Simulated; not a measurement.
# BeP2 at 2 levels of theory: results, times and hardware

The system is a crystal of composition BeP2. A relaxation of cell and atoms at the r²SCAN level (6 atoms, 6×6×4 k mesh) took 2.1 min, on 1 thread of an Arm Neoverse V2. Every run below took under five minutes.

Starting cell: 6 atoms, space group P4/nmm, edges of 3.708, 3.708 and 5.658 Å, angles of 90°, 12.97 Å³ per atom. Relaxations of cell and atoms, run with an electronic-structure code. Settings: a 6×6×4 k mesh; no spin polarisation. Each run used 1 thread of an Arm Neoverse V2.

| Method | Basis | Relaxed volume (Å³/atom) | Gap (eV) | Wall time |
| --- | --- | --- | --- | --- |
| PBE | PAW, 420 eV | 15.28 | none | 50 s |
| r²SCAN | PAW, 500 eV | 15.14 | none | 2.1 min |

No ratio is drawn from the two times, since the runs differ in settings.

The r²SCAN run was launched with `dft run input.yaml --threads 1 --pin off --max-ram 3072MiB --backend cpu --events-out ev --progress --plain --runs-dir out`.

Each time is the wall time of a single run on a shared host, where other jobs can slow it. The times of the program are those of a development build of December 2026. Results belong to these settings; their convergence is not shown here.
